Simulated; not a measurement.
# The cost of calculations on Ge5Si3

The system is a periodic cell of composition Ge5Si3. A run at the HSE06 level (16 atoms, 2×2×2 k mesh) needed 3.5 min, on 4 threads of an Intel Xeon at 2.7 GHz. Every run below took under five minutes.

Cell: 16 atoms, space group P1, edges of 6.482, 7.848 and 7.848 Å, angles of 120°, 90° and 90°, 21.61 Å³ per atom. Single points with bands on a path, computed with an electronic-structure code. Settings: no spin polarisation. Each one ran with 4 threads of an Intel Xeon at 2.7 GHz.

| Method | Basis | k mesh | Gap (eV) | Pressure (GPa) | Largest force (eV/Å) | Wall time | Notes |
| --- | --- | --- | --- | --- | --- | --- | --- |
| PBEsol | PAW, 420 eV | 2×2×2 | 0.12 | 0.1 | 0.106 | 9.1 s | also forces and stress |
| r²SCAN | PAW, 500 eV | 6×6×6 | 0.40 | 0.3 | 0.032 | 3.7 min | also forces and stress |
| HSE06 | PAW, 420 eV | 2×2×2 | 0.76 | – | – | 3.5 min |  |

No ratio to PBEsol is drawn for r²SCAN or HSE06, since the runs differ in settings. The gap is 0.64 eV wider with HSE06 than with PBEsol.

The HSE06 run was launched with `dft run input.yaml --threads 4 --pin off --max-ram 10240MiB --backend cpu --events-out ev --progress --plain --runs-dir out`.

Each time is the wall time of a single run on a host shared with other jobs, which makes it rough. The times of the program are those of a development build of December 2026. Gaps are read on the k mesh, which can miss the band edges. Results belong to these settings; their convergence is not shown here.
